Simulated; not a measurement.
# Fe2Ni at 2 levels of theory: results, times and hardware

The system is a crystal of composition Fe2Ni. A relaxation of cell and atoms at the r²SCAN level (3 atoms, 24×24×8 k mesh) needed 17 min, on 1 thread of an Arm Neoverse V2.

Starting cell: 3 atoms, space group P-3m1, edges of 2.518, 2.518 and 6.267 Å, angles of 90°, 90° and 120°, 11.47 Å³ per atom. Relaxations of cell and atoms, computed with an electronic-structure code. Further output: populations. Settings: a 24×24×8 k mesh; spin-polarised.
- PBE (plane waves to 420 eV with PAW; also fields on a grid): 4.1 min on 1 thread of an Intel Xeon Platinum 8488C (Sapphire Rapids); relaxed volume 11.53 Å³/atom, no gap, net moment 5.76 μB
- r²SCAN (plane waves to 500 eV with PAW): 17 min on 1 thread of an Arm Neoverse V2; relaxed volume 11.53 Å³/atom, no gap, net moment 6.38 μB

No cost ratio is given, since the runs differ in hardware and settings.

The r²SCAN run was launched with `dft run input.yaml --threads 1 --pin off --max-ram 3072MiB --backend cpu --events-out ev --progress --plain --runs-dir out`.

Each time is the wall time of a single run on a host shared with other jobs, which makes it rough. The program was a development build of December 2026, and later builds may differ in speed. With spin, its times can include a search for a lower state. Some runs may not have reached the lowest state. The results hold for the settings shown, and need not be converged.
